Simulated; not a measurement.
# How long does r²SCAN take for MgSc2Ga2?

The system is a crystal of composition MgSc2Ga2. A relaxation of cell and atoms at the r²SCAN level (10 atoms, 5×5×8 k mesh) took 70 s, on 4 threads of an Intel Xeon 6975P-C (Granite Rapids). Every run below took under ten minutes.

Starting cell: 10 atoms, space group P4/mbm, edges of 7.158, 7.158 and 3.917 Å, angles of 90°, 20.07 Å³ per atom. Relaxations of cell and atoms, computed with an electronic-structure code. Settings: no spin polarisation.
- PBE (plane waves to 420 eV with PAW; 6×6×10 mesh): 7.1 min on 1 thread of an Arm Neoverse V2; relaxed volume 20.15 Å³/atom, no gap
- r²SCAN (plane waves to 500 eV with PAW (an earlier set); 5×5×8 mesh): 70 s on 4 threads of an Intel Xeon 6975P-C (Granite Rapids); relaxed volume 19.91 Å³/atom, no gap

No cost ratio is given, since the runs differ in hardware and settings.

The r²SCAN run was launched with `dft run input.yaml --threads 4 --pin off --max-ram 10240MiB --backend cpu --events-out ev --progress --plain --runs-dir out`.

Each time is the wall time of a single run on a shared host, where other jobs can slow it. The program was a development build of December 2026, and later builds may differ in speed. The results hold for the settings shown, and need not be converged.
